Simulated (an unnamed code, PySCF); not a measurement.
# C2H6N: results and run times by method

C2H6N has 9 atoms, and is taken here with a charge of +1 and with spin multiplicity 3, which need not be its ground state. A run at the MP2/def2-QZVPP level (348 basis functions) finished in 20 s in the unnamed code, on 4 threads of an Intel Xeon at 2.5 GHz (Skylake/Cascade Lake).

Neighbour distances: C–N 1.38 Å, C–H 1.10 Å. Single points, run with the unnamed code. Settings: unrestricted. Each run used 4 threads of an Intel Xeon at 2.5 GHz (Skylake/Cascade Lake).

| Method | Basis | Energy (hartree) | Correlation energy (hartree) | Wall time | Notes |
| --- | --- | --- | --- | --- | --- |
| LDA | def2-TZVPP | −133.01368 | – | 1.7 s |  |
| PBE-D4 | def2-TZVPP | −134.06081 | – | 2.9 s |  |
| r²SCAN-D4 | def2-TZVPP | −134.16066 | – | 4.2 s |  |
| B3LYP-D4 | def2-TZVPP | −134.24760 | – | 3.7 s |  |
| PBE0-D4 | def2-SVP (72 functions) | −133.92956 | – | 1.3 s |  |
| ωB97M-V | def2-TZVPP | −134.15594 | – | 7.8 s |  |
| B2PLYP | def2-TZVPP | −134.10931 | – | 5.0 s | 3 frozen orbitals |
| MP2 | def2-QZVPP (348 functions) | −133.91639 | −0.50831 | 20 s | 3 frozen orbitals |
| CCSD(T) | def2-TZVPP | −133.94258 | −0.54084 | 76 s | 3 frozen orbitals |

No ratio to PBE-D4/def2-TZVPP is drawn for the higher levels, because of different settings or searches for a lower state.

Another geometry was used too. Neighbour distances: C–N 1.38 Å, C–H 1.11 Å. Single points, computed with PySCF 2.14.0 (with in-house routines). Settings: def2-TZVP (129 functions); unrestricted; density fitting. Each run used 1 thread of an Arm Neoverse V1.

| Method | Energy (hartree) |
| --- | --- |
| BLYP-D3(BJ) | −134.18499 |
| r²SCAN-D3(BJ) | −134.15838 |
| HSE06 | −134.08362 |

The MP2/def2-QZVPP run was launched with `dft run input.yaml --threads 4 --pin off --max-ram 10240MiB --backend cpu --events-out ev --progress --plain --runs-dir out`.

Each time is the wall time of a single run on a shared host, where other jobs can slow it. The times of the unnamed code are those of a development build of December 2026. Unless noted, its times include a search for a lower state from other starts. Results belong to these settings; their convergence is not shown here.
